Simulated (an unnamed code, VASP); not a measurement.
# B9N10H3 at 2 levels of theory: results, times and hardware

The system is a slab of composition B9N10H3. A relaxation of the atoms at the r²SCAN-D3(BJ) level (22 atoms, 2×2×1 k mesh) finished in 4.3 min in the unnamed code, on 2 threads of an Intel Xeon Platinum 8375C (Ice Lake).

Starting cell: 22 atoms, edges of 7.530, 7.530 and 11.000 Å, angles of 90°, 90° and 120°. Relaxation of the atoms, run with the unnamed code. Settings: plane waves to 500 eV with PAW; a 2×2×1 k mesh; no spin polarisation. r²SCAN-D3(BJ) took 4.3 min on 2 threads of an Intel Xeon Platinum 8375C (Ice Lake). Result: gap 4.33 eV.

Another structure of this composition: 22 atoms, edges of 7.530, 7.530 and 13.000 Å, angles of 90°, 90° and 120°. Single point with forces, stress and fields on a grid, run with VASP 6.6.1. Settings: plane waves to 520 eV with PAW (B, H, N); a 2×2×1 k mesh; no spin polarisation; PBE-D3(BJ) with 1 MPI rank on an Intel Xeon Platinum 8559C (Emerald Rapids). Result: gap 3.00 eV, largest force 0.035 eV/Å.

The r²SCAN-D3(BJ) run was launched with `dft run input.yaml --threads 2 --pin off --max-ram 5120MiB --backend cpu --events-out ev --progress --plain --runs-dir out`.

Each time is the wall time of a single run on a host shared with other jobs, which makes it rough. The unnamed code was a development build of December 2026, and later builds may differ in speed. Gaps lie between the cell's highest filled and lowest empty level on the k mesh. Results belong to these settings; their convergence is not shown here.
